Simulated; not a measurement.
# Timings for HOBr: PBE, CCSD(T) and more

HOBr (SMILES [OH+]Br) has 3 atoms, and is taken here with a charge of +1 and with spin multiplicity 2. A run at the CCSD(T)/def2-TZVPP level needed 14 s, on 2 threads of an Intel Xeon Platinum 8175M (Skylake). Every run below took under five minutes.

Neighbour distances at the start: O–Br 1.71 Å, O–H 0.98 Å. Geometry optimisations, run with an electronic-structure code. Settings: def2-TZVPP; unrestricted.

| Method | Energy (hartree) | Correlation energy (hartree) | Wall time | Hardware | Notes |
| --- | --- | --- | --- | --- | --- |
| PBE-D4 | −2649.12657 | – | 23 s | 2 threads, Intel Xeon at 2.5 GHz (Skylake/Cascade Lake) |  |
| r²SCAN-D4 | −2649.52716 | – | 41 s | 2 threads, Intel Xeon at 2.5 GHz (Skylake/Cascade Lake) |  |
| B3LYP-D4 | −2649.60814 | – | 29 s | 2 threads, Intel Xeon at 2.5 GHz (Skylake/Cascade Lake) |  |
| B2PLYP | −2649.14842 | – | 92 s | 2 threads, Intel Xeon at 2.5 GHz (Skylake/Cascade Lake) | 10 frozen orbitals |
| MP2 | −2647.97161 | −0.50065 | 88 s | 1 thread, Intel Xeon at 2.5 GHz (Skylake/Cascade Lake) | 10 frozen orbitals |

No ratio to PBE-D4 is drawn for the higher levels, because of different hardware or settings or possibly different numbers of steps.

The geometry is the same as at the start above. Single points, run with an electronic-structure code. Settings: def2-TZVPP; unrestricted. Hardware for each run: 2 threads of an Intel Xeon Platinum 8175M (Skylake).

| Method | Energy (hartree) | Correlation energy (hartree) | Wall time | Notes |
| --- | --- | --- | --- | --- |
| PBE-D4 | −2649.12565 | – | 4.1 s |  |
| CCSD(T) | −2648.00068 | −0.52982 | 14 s | 10 frozen orbitals |

No ratio is drawn from the two times, since the runs differ in settings.

The CCSD(T) run was launched with `dft run input.yaml --threads 2 --pin off --max-ram 5120MiB --backend cpu --events-out ev --progress --plain --runs-dir out`.

Times are wall-clock times, each measured once on a host shared with other jobs, which makes it rough. The times of the program are those of a development build of December 2026. Unless noted, its times include a search for a lower state from other starts. The results hold for the settings shown, and need not be converged.
